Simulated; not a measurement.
Timings for FeGa35N36: PBE and r²SCAN

The system is a periodic cell of composition FeGa35N36. A relaxation of the atoms at the r²SCAN level (72 atoms, 2×2×2 k mesh) finished in 4.6 min, on 8 threads of an Intel Xeon Platinum 8259CL (Cascade Lake).

Starting cell: 72 atoms, space group P3m1, edges of 9.549, 9.549 and 10.367 Å, angles of 90°, 90° and 120°, 11.37 Å³ per atom. Relaxation of the atoms, computed with an electronic-structure code. Settings: plane waves to 500 eV with PAW; a 2×2×2 k mesh; spin-polarised; total moment held. r²SCAN took 4.6 min on 8 threads of an Intel Xeon Platinum 8259CL (Cascade Lake). Result: gap 1.90 eV, net moment 5.00 μB.

Starting cell: 72 atoms, space group P3m1, edges of 9.655, 9.655 and 10.486 Å, angles of 90°, 90° and 120°, 11.76 Å³ per atom. Relaxation of the atoms, run with an electronic-structure code. Settings: plane waves to 420 eV with PAW; a 2×2×2 k mesh; spin-polarised; total moment held. PBE took 3.8 min on 8 threads of an Arm Neoverse V1. Result: gap 1.08 eV, net moment 5.00 μB.

The r²SCAN run was launched with:
    dft run input.yaml --threads 8 --pin off --max-ram 24576MiB --backend cpu --events-out ev --progress --plain --runs-dir out

Each time is the wall time of a single run on a host shared with other jobs, which makes it rough. The times of the program are those of a development build of December 2026. With spin, its times can include a search for a lower state. Gaps are read on the k mesh, which can miss the band edges. Results belong to these settings; their convergence is not shown here.
